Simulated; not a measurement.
# How long does RPA@PBE0 take for NiP2H6?

NiP2H6 has 9 atoms, and is taken here as neutral and with spin multiplicity 3, which need not be its ground state. A run at the RPA@PBE0/def2-TZVP level (155 basis functions) needed 90 s, on 4 threads of an Arm Neoverse V1.

Neighbour distances: Ni–P 2.06 Å, P–H 1.43 to 1.44 Å. Single points, computed with an electronic-structure code. Settings: def2-TZVP (155 functions); unrestricted. Hardware for each run: 4 threads of an Arm Neoverse V1.

| Method | Energy (hartree) | Correlation energy (hartree) | Wall time | Notes |
| --- | --- | --- | --- | --- |
| PBE-D4 | −2194.04561 | – | 10 s | no search from other starts; started from an earlier run |
| r²SCAN-D4 | −2194.53690 | – | 34 s | no search from other starts; started from an earlier run |
| PBE0-D4 | −2194.09664 | – | 22 s | no search from other starts |
| RPA@PBE0 | −2193.27851 | −1.62449 | 90 s | no frozen orbitals; density fitting |

No ratio to PBE-D4 is drawn for r²SCAN-D4, PBE0-D4 or RPA@PBE0, because of different settings or a start from an earlier run.

The RPA@PBE0 run was launched with `dft run in.yaml --threads 4 --pin off --events-out ev --progress --plain --max-ram 3916MiB`.

Each time is the wall time of a single run on a shared host, where other jobs can slow it. The times of the program are those of a development build of December 2026. Unless noted, its times include a search for a lower state from other starts. The results hold for the settings shown, and need not be converged.
